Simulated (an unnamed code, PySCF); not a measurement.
# C5H7FOSi: results and run times by method

C5H7FOSi (SMILES CO[SiH]1C=CC(F)=C1) has 15 atoms, and is taken here as neutral and with spin multiplicity 1. A run at the CCSD(T)/def2-SVP level (151 basis functions) finished in 67 s in the unnamed code, on 2 threads of an Arm Neoverse V2.

Neighbour distances include: Si–O 1.62 Å, Si–C 1.88 to 1.89 Å, C–F 1.35 Å, C–O 1.40 Å. NMR calculations, run with PySCF 2.14.0 (with in-house routines). Settings: density fitting. Each run used 1 thread of an Arm Neoverse V1.

| Method | Basis | Mean C shielding (ppm) | Mean H shielding (ppm) | HOMO–LUMO gap (eV) |
| --- | --- | --- | --- | --- |
| LDA | cc-pVDZ (151 functions) | 76.0 | 26.20 | 3.11 |
| PBE0 | pcSseg-1 (178 functions) | 61.4 | 26.71 | 5.11 |

Another geometry was used too. Neighbour distances include: Si–O 1.68 Å, Si–C 1.88 to 1.90 Å, C–F 1.34 Å, C–O 1.42 Å. Single points, run with the unnamed code. Each one ran with 2 threads of an Arm Neoverse V2.

| Method | Basis | Energy (hartree) | Correlation energy (hartree) | Wall time | Notes |
| --- | --- | --- | --- | --- | --- |
| MP2 | def2-TZVPP (357 functions) | −658.20301 | −1.39513 | 18 s | 12 frozen orbitals |
| CCSD(T) | def2-SVP (151 functions) | −657.48087 | −1.21332 | 67 s | 12 frozen orbitals |

No ratio is drawn from the two times, since the runs differ in settings.

Neighbour distances include: Si–O 1.62 Å, Si–C 1.88 to 1.89 Å, C–F 1.35 Å, C–O 1.40 Å. Single point, run with the unnamed code. Settings: def2-SVP (151 functions); no search from other starts. r²SCAN-D4 took 3.6 s on 2 threads of an Arm Neoverse V2. Result: energy −658.69900 hartree, HOMO–LUMO gap 3.44 eV.

The CCSD(T)/def2-SVP run was launched with `dft run input.yaml --threads 2 --pin off --max-ram 5220MiB --events-out events.jsonl --progress --plain --runs-dir runs`.

Times are wall-clock times, each measured once on a shared host, where other jobs can slow it. The unnamed code was a development build of December 2026, and later builds may differ in speed. Unless noted, its times include a search for a lower state from other starts. Results belong to these settings; their convergence is not shown here.
